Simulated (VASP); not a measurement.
# The cost of calculations on K2YCuF6

The system is a crystal of composition K2YCuF6. A run at the r²SCAN level (10 atoms, 4×4×4 k mesh) finished in 6.6 min in VASP, with 1 MPI rank on an Intel Xeon Platinum 8375C (Ice Lake). Every run below took under ten minutes.

Cell: 10 atoms, space group Fm-3m, edges of 6.257 Å, angles of 60°, 17.32 Å³ per atom. Single points with forces and stress, run with VASP 6.6.1.
- LDA (plane waves to 600 eV with PAW (Cu, F, K_sv, Y_sv); 3×3×3 mesh; no spin polarisation; also fields on a grid): 69 s with 1 MPI rank on an Intel Xeon; gap 0.46 eV, pressure −6.3 GPa, largest force 0.200 eV/Å
- PBE (plane waves to 600 eV with PAW (Cu, F, K_sv, Y_sv); 4×4×4 mesh; spin-polarised; also populations): 4.7 min with 1 MPI rank on an Intel Xeon; gap 0.57 eV, pressure −0.6 GPa, largest force 0.142 eV/Å
- r²SCAN (plane waves to 520 eV with PAW (Cu, F, K_sv, Y_sv); 4×4×4 mesh; no spin polarisation): 6.6 min with 1 MPI rank on an Intel Xeon Platinum 8375C (Ice Lake); gap 0.91 eV, pressure −2.9 GPa, largest force 0.118 eV/Å

No ratio to PBE is drawn for r²SCAN, since the runs differ in hardware and settings. The time of r²SCAN includes a first step with PBE, which took 1.8 min. A busy host probably lengthened the run of r²SCAN.

Each step of the r²SCAN run was launched with `mpirun -np 1 vasp_std > vasp.out`.

Each time is the wall time of a single run on a host shared with other jobs, which makes it rough. Gaps are read on the k mesh, which can miss the band edges. Results belong to these settings; their convergence is not shown here.
